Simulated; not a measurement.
# Ca2Cl2 at 3 levels of theory: results, times and hardware

Ca2Cl2 has 4 atoms, and is taken here as neutral and with spin multiplicity 1. A run at the PBE0-D4/def2-TZVP level (146 basis functions) finished in 2.3 s, on 4 threads of an Arm Neoverse V1, building on an earlier run.

Neighbour distances: Ca–Ca 3.77 Å, Ca–Cl 2.59 Å. Single points, run with an electronic-structure code. Settings: def2-TZVP (146 functions); no search from other starts; started from an earlier run. Hardware for each run: 4 threads of an Arm Neoverse V1.

| Method | Energy (hartree) | HOMO–LUMO gap (eV) | Wall time |
| --- | --- | --- | --- |
| PBE-D4 | −2274.95602 | 0.37 | 1.6 s |
| r²SCAN-D4 | −2275.63423 | 0.36 | 4.2 s |
| PBE0-D4 | −2275.11360 | 1.02 | 2.3 s |

No ratio to PBE-D4 is drawn for r²SCAN-D4 or PBE0-D4, because of a start from an earlier run.

The PBE0-D4 run was launched with `dft run in.yaml --threads 4 --pin off --events-out ev --progress --plain --max-ram 3916MiB`.

Times are wall-clock times, each measured once on a shared host, where other jobs can slow it. The program was a development build of December 2026, and later builds may differ in speed. The results hold for the settings shown, and need not be converged.
